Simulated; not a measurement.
# How long does CCSD(T) take for C2H4BN?

C2H4BN has 8 atoms, and is taken here as neutral and with spin multiplicity 1. A run at the CCSD(T)/def2-TZVPP level (180 basis functions) took 29 s, on 2 threads of an Intel Xeon Platinum 8175M (Skylake). Every run below took under a minute.

Neighbour distances include: C–N 1.31 to 1.32 Å, B–C 1.32 Å, N–H 1.02 Å, C–H 1.08 Å. Single points, computed with an electronic-structure code. Settings: def2-TZVPP (180 functions). Each one ran with 2 threads of an Intel Xeon Platinum 8175M (Skylake).

| Method | Energy (hartree) | Correlation energy (hartree) | HOMO–LUMO gap (eV) | Wall time | Notes |
| --- | --- | --- | --- | --- | --- |
| PBE-D4 | −157.94996 | – | – | 1.8 s |  |
| r²SCAN-D4 | −158.05467 | – | – | 2.9 s |  |
| B3LYP-D4 | −158.16930 | – | – | 2.3 s |  |
| PBE0-D4 | −157.95301 | – | 3.96 | 2.3 s |  |
| ωB97M-V | −158.07161 | – | – | 7.0 s |  |
| CCSD(T) | −157.79319 | −0.69062 | – | 29 s | 4 frozen orbitals |

At the same numerical settings on the same kind of machine, r²SCAN-D4 took about 1.6 times as long as PBE-D4, ωB97M-V about 3.9 times and CCSD(T) about 16 times.

The CCSD(T) run was launched with `dft run in.yaml --threads 2 --pin off --events-out ev --progress --plain --max-ram 4352MiB`.

Times are wall-clock times, each measured once on a shared host, where other jobs can slow it. The times of the program are those of a development build of December 2026. Unless noted, its times include a search for a lower state from other starts. Results belong to these settings; their convergence is not shown here.
